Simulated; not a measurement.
# The cost of calculations on InSiH7O

InSiH7O has 10 atoms, and is taken here with a charge of −1 and with spin multiplicity 2. A run at the PBE0/def2-TZVPD level (202 basis functions) needed 6.3 s, on 2 threads of an Arm Neoverse V2.

Neighbour distances include: In–O 2.44 Å, Si–O 1.68 Å, In–H 1.73 Å, Si–H 1.48 Å. Single point with forces, run with an electronic-structure code. Settings: def2-mTZVPP (122 functions); restricted open-shell; core potential. HSE06-D4 took 2.9 s on 4 threads of an Arm Neoverse V2. Result: energy −558.85864 hartree.

Another geometry was used too. Neighbour distances include: In–O 2.41 Å, Si–O 1.70 Å, In–H 1.73 to 1.74 Å, Si–H 1.48 to 1.49 Å. Single point, computed with an electronic-structure code. Settings: def2-TZVPD (202 functions); unrestricted; no search from other starts; core potential. PBE0 took 6.3 s on 2 threads of an Arm Neoverse V2. Result: energy −558.88679 hartree.

The PBE0/def2-TZVPD run was launched with `dft run input.yaml --threads 2 --pin off --max-ram 5220MiB --events-out events.jsonl --progress --plain --runs-dir runs`.

Times are wall-clock times, each measured once on a host shared with other jobs, which makes it rough. The program was a development build of December 2026, and later builds may differ in speed. Unless noted, its times include a search for a lower state from other starts. Results belong to these settings; their convergence is not shown here.
